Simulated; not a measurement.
# Timings for SnSi2N2H8: HF and r²SCAN

SnSi2N2H8 (SMILES N[SiH2]N[SiH2][SnH]) has 13 atoms, and is taken here as neutral and with spin multiplicity 1. A run at the r²SCAN-D4/def2-SVP level (130 basis functions) needed 2.4 s, on 2 threads of an Intel Xeon Platinum 8488C (Sapphire Rapids).

Neighbour distances include: Sn–Si 2.60 Å, Si–N 1.71 to 1.77 Å, Sn–H 1.79 Å, Si–H 1.46 to 1.51 Å. Single points, run with an electronic-structure code. Hardware for each run: 2 threads of an Intel Xeon Platinum 8488C (Sapphire Rapids).
- r²SCAN-D4 (def2-SVP, 130 functions; no search from other starts; core potential): 2.4 s; energy −907.34056 hartree, HOMO–LUMO gap 2.34 eV
- HF (STO-3G, 63 functions): 0.95 s; energy −6646.64801 hartree

No cost ratio is given, since the runs differ in settings.

The r²SCAN-D4/def2-SVP run was launched with `dft run input.yaml --threads 2 --pin off --max-ram 6090MiB --events-out events.jsonl --progress --plain --runs-dir runs`.

Times are wall-clock times, each measured once on a host shared with other jobs, which makes it rough. The times of the program are those of a development build of December 2026. Unless noted, its times include a search for a lower state from other starts. The results hold for the settings shown, and need not be converged.
